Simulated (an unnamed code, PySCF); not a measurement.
# Timings for C6H8O: r²SCAN, CCSD(T) and more

C6H8O (SMILES CC1=CC(=O)CC1) has 15 atoms, and is taken here as neutral and with spin multiplicity 1. A run at the CCSD(T)/def2-SVP level (138 basis functions) took 84 s in the unnamed code, on 2 threads of an Intel Xeon at 2.5 GHz (Skylake/Cascade Lake).

Neighbour distances: C–O 1.21 Å, C–C 1.35 to 1.54 Å, C–H 1.09 to 1.10 Å. Single points, computed with the unnamed code. Each one ran with 2 threads of an Intel Xeon at 2.5 GHz (Skylake/Cascade Lake).

| Method | Basis | Energy (hartree) | Correlation energy (hartree) | Wall time | Notes |
| --- | --- | --- | --- | --- | --- |
| MP2 | def2-TZVPP (329 functions) | −308.04473 | −1.20270 | 44 s | 7 frozen orbitals |
| CCSD(T) | def2-SVP (138 functions) | −307.57466 | −1.07776 | 84 s | 7 frozen orbitals |

No cost ratio is given, since the runs differ in settings.

Another geometry was used too. Neighbour distances: C–O 1.21 Å, C–C 1.34 to 1.53 Å, C–H 1.08 to 1.09 Å. NMR calculation with field gradients, run with PySCF 2.14.0 (with in-house routines). Settings: 6-31++G** (174 functions); density fitting; continuum solvent, benzene; B3LYP. Result: mean C shielding 94.2 ppm, mean H shielding 29.08 ppm, HOMO–LUMO gap 5.48 eV.

Neighbour distances: C–O 1.21 Å, C–C 1.34 to 1.53 Å, C–H 1.08 to 1.09 Å. Single point, computed with the unnamed code. Settings: def2-SVP (138 functions); no search from other starts. r²SCAN-D4 took 5.1 s on 2 threads of an Intel Xeon at 2.5 GHz (Skylake/Cascade Lake). Result: energy −308.26613 hartree, HOMO–LUMO gap 3.64 eV.

The CCSD(T)/def2-SVP run was launched with `dft run input.yaml --threads 2 --pin off --max-ram 5220MiB --events-out events.jsonl --progress --plain --runs-dir runs`.

Times are wall-clock times, each measured once on a host shared with other jobs, which makes it rough. The times of the unnamed code are those of a development build of December 2026. Unless noted, its times include a search for a lower state from other starts. Results belong to these settings; their convergence is not shown here.
